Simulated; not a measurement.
GdSnGe: results and run times by method

The system is a crystal of composition GdSnGe. A relaxation of cell and atoms at the r²SCAN level (6 atoms, 8×8×8 k mesh) took 5.0 min, on 8 threads of an Arm Neoverse V1. Every run below took under ten minutes.

Starting cell: 6 atoms, space group Cmcm, edges of 8.789, 8.789 and 4.055 Å, angles of 90°, 90° and 151.8°, 24.65 Å³ per atom. Relaxations of cell and atoms, computed with an electronic-structure code. Further output: populations. Settings: an 8×8×8 k mesh; spin-polarised. Each one ran with 8 threads of an Arm Neoverse V1.

Method  Basis        Relaxed volume (Å³/atom)  Gap (eV)  Net moment (μB)  Wall time  Notes
PBE     PAW, 420 eV  24.57                     none      14.08            2.8 min
PBEsol  PAW, 420 eV  23.29                     none      14.08            3.0 min
r²SCAN  PAW, 500 eV  24.36                     none      14.25            5.0 min    also fields on a grid

No ratio to PBE is drawn for r²SCAN, since the runs differ in settings.

The r²SCAN run was launched with:
    dft run input.yaml --threads 8 --pin off --max-ram 14336MiB --backend cpu --events-out ev --progress --plain --runs-dir out

Times are wall-clock times, each measured once on a host shared with other jobs, which makes it rough. The times of the program are those of a development build of December 2026. Some runs may not have reached the lowest state. Results belong to these settings; their convergence is not shown here.
